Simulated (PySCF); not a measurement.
# The cost of calculations on C7H7BF2S

C7H7BF2S (SMILES C=CCc1ccc(B(F)F)s1) has 18 atoms, and is taken here as neutral and with spin multiplicity 1. An NMR calculation at the PBE0/pcSseg-1 level (229 basis functions) took 75 s in PySCF, on 1 thread of an Arm Neoverse N1.

Neighbour distances include: C–S 1.72 to 1.73 Å, B–F 1.32 Å, C–C 1.33 to 1.50 Å, B–C 1.53 Å. NMR calculations, run with PySCF 2.14.0 (with in-house routines). Settings: density fitting. Hardware for each run: 1 thread of an Arm Neoverse N1.
- PBE0 (pcSseg-1, 229 functions; continuum solvent, chloroform): 75 s; mean C shielding 57.1 ppm, mean H shielding 25.61 ppm, HOMO–LUMO gap 5.59 eV
- WP04 (pcSseg-2, 501 functions): 5.7 min; mean C shielding 41.2 ppm, mean H shielding 26.25 ppm, HOMO–LUMO gap 4.63 eV

No ratio is drawn from the two times, since the runs differ in settings.

Each time is the wall time of a single run on a host shared with other jobs, which makes it rough. The results hold for the settings shown, and need not be converged.
